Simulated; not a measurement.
# C2H7AlSi at 11 levels of theory: results, times and hardware

C2H7AlSi (SMILES C[CH]1[AlH][SiH2]1) has 11 atoms, and is taken here as neutral and with spin multiplicity 1. A run at the CCSD(T)/def2-TZVPP level (244 basis functions) finished in 8.5 min, on 2 threads of an Arm Neoverse V1. Every run below took under ten minutes.

Neighbour distances include: Al–Si 2.33 Å, Si–C 1.92 Å, Al–C 1.95 Å, C–C 1.51 Å. Single points, computed with an electronic-structure code. Each one ran with 2 threads of an Arm Neoverse V1.

| Method | Basis | Energy (hartree) | Correlation energy (hartree) | HOMO–LUMO gap (eV) | Dipole (D) | Wall time | Notes |
| --- | --- | --- | --- | --- | --- | --- | --- |
| LDA | def2-TZVPP (244 functions) | −609.34050 | – | 2.47 | – | 2.1 s |  |
| BLYP-D4 | def2-TZVPP (244 functions) | −612.29042 | – | 2.58 | – | 3.7 s |  |
| B97M-V | def2-TZVPP (244 functions) | −612.20137 | – | 2.91 | – | 16 s |  |
| r²SCAN-D4 | def2-TZVPP (244 functions) | −612.22143 | – | 3.02 | 1.20 | 8.0 s | also forces |
| HSE06-D4 | def2-TZVPP (244 functions) | −611.97729 | – | 3.55 | – | 5.5 s |  |
| PBE0-D4 | def2-TZVPP (244 functions) | −611.99566 | – | 4.31 | – | 4.8 s |  |
| ωB97X-V | def2-TZVPP (244 functions) | −612.21488 | – | 8.37 | – | 14 s |  |
| PBE-QIDH | def2-TZVPP (244 functions) | −611.80035 | – | – | – | 9.5 s | 12 frozen orbitals |
| MP2 | def2-QZVPP (464 functions) | −611.23819 | −0.58513 | – | – | 35 s | 12 frozen orbitals |
| RPA@PBE | def2-TZVPP (244 functions) | −611.57353 | −0.98973 | – | – | 8.0 s | 12 frozen orbitals |
| CCSD(T) | def2-TZVPP (244 functions) | −611.25885 | −0.62503 | – | – | 8.5 min | 12 frozen orbitals |

At the same numerical settings on the same kind of machine, PBE-QIDH/def2-TZVPP took about 4.5 times as long as LDA/def2-TZVPP, RPA@PBE/def2-TZVPP about 3.8 times and CCSD(T)/def2-TZVPP about 240 times. No ratio to LDA/def2-TZVPP is drawn for r²SCAN-D4/def2-TZVPP or MP2/def2-QZVPP, since the runs differ in settings.

The CCSD(T)/def2-TZVPP run was launched with `dft run in.yaml --threads 2 --pin off --events-out ev --progress --plain --max-ram 4352MiB`.

Each time is the wall time of a single run on a shared host, where other jobs can slow it. The program was a development build of December 2026, and later builds may differ in speed. Unless noted, its times include a search for a lower state from other starts. Results belong to these settings; their convergence is not shown here.
